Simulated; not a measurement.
# C3H3FO2Sn at 2 levels of theory: results, times and hardware

C3H3FO2Sn (SMILES [F][Sn-]1[O]C=CC=[O+]1) has 10 atoms, and is taken here as neutral and with spin multiplicity 3, which need not be its ground state. A run at the PBE0/def2-SVPD level (185 basis functions) finished in 10 s, on 2 threads of an Intel Xeon 6975P-C (Granite Rapids).

Neighbour distances include: Sn–F 1.96 Å, Sn–O 2.19 Å, C–O 1.26 Å, C–C 1.40 Å. Single point, computed with an electronic-structure code. Settings: def2-SVPD (185 functions); unrestricted; core potential. PBE0 took 10 s on 2 threads of an Intel Xeon 6975P-C (Granite Rapids). Result: energy −580.04656 hartree.

Another geometry was used too. Neighbour distances include: Sn–F 2.08 Å, Sn–O 2.31 Å, C–O 1.26 Å, C–C 1.39 Å. Single point, run with an electronic-structure code. Settings: def2-SVP (125 functions); unrestricted; no search from other starts; core potential. r²SCAN-D4 took 3.9 s on 2 threads of an Intel Xeon 6975P-C (Granite Rapids). Result: energy −580.28929 hartree.

The PBE0/def2-SVPD run was launched with `dft run input.yaml --threads 2 --pin off --max-ram 5220MiB --events-out events.jsonl --progress --plain --runs-dir runs`.

Each time is the wall time of a single run on a host shared with other jobs, which makes it rough. The times of the program are those of a development build of December 2026. Unless noted, its times include a search for a lower state from other starts. The results hold for the settings shown, and need not be converged.
